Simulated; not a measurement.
What PBE and HSE06 cost for NbW17Se35

The system is a supercell of composition NbW17Se35 with a charge of −1 per cell. A run at the HSE06 level (53 atoms, 1×1×1 shifted k mesh) needed 78 s, on one NVIDIA H100 GPU and 2 threads of an AMD EPYC 7R13 (Zen 3), building on an earlier run. Every run below took under five minutes.

Cell: 53 atoms, edges of 9.750, 9.750 and 12.826 Å, angles of 90°, 90° and 120°, 19.92 Å³ per atom. Single points with forces, run with an electronic-structure code. Settings: no spin polarisation. Each run used one NVIDIA H100 GPU and 2 threads of an AMD EPYC 7R13 (Zen 3).

Method  Basis                         k mesh         Gap (eV)  Largest force (eV/Å)  Wall time  Notes
PBE     PAW (an earlier set), 420 eV  2×2×2 shifted  1.21      0.213                 32 s       started from an earlier run; also populations and analysis of states
r²SCAN  PAW (an earlier set), 500 eV  1×1×1 shifted  1.51      0.387                 21 s
HSE06   PAW (an earlier set), 420 eV  1×1×1 shifted  –         0.589                 78 s       started from an earlier run; also populations and analysis of states

No ratio to PBE is drawn for r²SCAN or HSE06, since the runs differ in settings. At one k point in this cell, the results of HSE06 may be off. A busy host probably lengthened the run of r²SCAN.

Times are wall-clock times, each measured once on a shared host, where other jobs can slow it. Other jobs may have used the GPU too. The times of the program are those of a development build of December 2026. Gaps lie between the cell's highest filled and lowest empty level on the k mesh. The 1×1×1 mesh is coarse, and a denser one would cost more. The results hold for the settings shown, and need not be converged.
